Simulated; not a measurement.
# Y3Ga2Al3N8: results and run times by method

The system is a crystal of composition Y3Ga2Al3N8. A relaxation of cell and atoms at the r²SCAN level (16 atoms, 6×6×6 k mesh) needed 11 min, on 2 threads of an Intel Xeon at 2.5 GHz (Skylake/Cascade Lake).

Starting cell: 16 atoms, space group R3m, edges of 6.703 Å, angles of 60°, 13.31 Å³ per atom. Relaxation of cell and atoms, computed with an electronic-structure code. Settings: plane waves to 500 eV with PAW; a 6×6×6 k mesh; no spin polarisation. r²SCAN took 11 min on 2 threads of an Intel Xeon at 2.5 GHz (Skylake/Cascade Lake). Result: relaxed volume 13.54 Å³/atom, gap 1.86 eV.

Starting cell: 16 atoms, space group R3m, edges of 6.748 Å, angles of 60°, 13.58 Å³ per atom. Relaxation of cell and atoms, run with an electronic-structure code. Settings: plane waves to 420 eV with PAW; an 8×8×8 k mesh; no spin polarisation. PBE took 10 min on 2 threads of an Arm Neoverse V2. Result: relaxed volume 13.82 Å³/atom, gap 1.36 eV.

The r²SCAN run was launched with `dft run input.yaml --threads 2 --pin off --max-ram 5120MiB --backend cpu --events-out ev --progress --plain --runs-dir out`.

Each time is the wall time of a single run on a shared host, where other jobs can slow it. The times of the program are those of a development build of December 2026. Gaps are read on the k mesh, which can miss the band edges. Results belong to these settings; their convergence is not shown here.
